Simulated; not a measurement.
LiMgHSeO2 at 2 levels of theory: results, times and hardware

LiMgHSeO2 has 6 atoms, and is taken here as neutral and with spin multiplicity 1. A run at the CCSD(T)/def2-TZVP level (162 basis functions) finished in 28 s, on 2 threads of an AMD EPYC 9R45 (Zen 5). Every run below took under a minute.

Neighbour distances include: Mg–Se 2.53 Å, Se–O 2.00 Å, Li–Se 2.39 Å, Mg–O 1.81 to 1.92 Å. Single points, run with an electronic-structure code. Each one ran with 2 threads of an AMD EPYC 9R45 (Zen 5).

Method   Basis                       Energy (hartree)  Correlation energy (hartree)  HOMO–LUMO gap (eV)  Dipole (D)  Wall time  Notes
PBE0     def2-TZVPD (198 functions)  −2759.83703       –                             3.94                5.92        2.5 s      also forces
CCSD(T)  def2-TZVP (162 functions)   −2758.43952       −1.03762                      –                   –           28 s       12 frozen orbitals

No cost ratio is given, since the runs differ in settings.

The CCSD(T)/def2-TZVP run was launched with:
    dft run input.yaml --threads 2 --pin off --max-ram 4350MiB --events-out events.jsonl --progress --plain --runs-dir runs

Each time is the wall time of a single run on a shared host, where other jobs can slow it. The times of the program are those of a development build of December 2026. Unless noted, its times include a search for a lower state from other starts. Results belong to these settings; their convergence is not shown here.
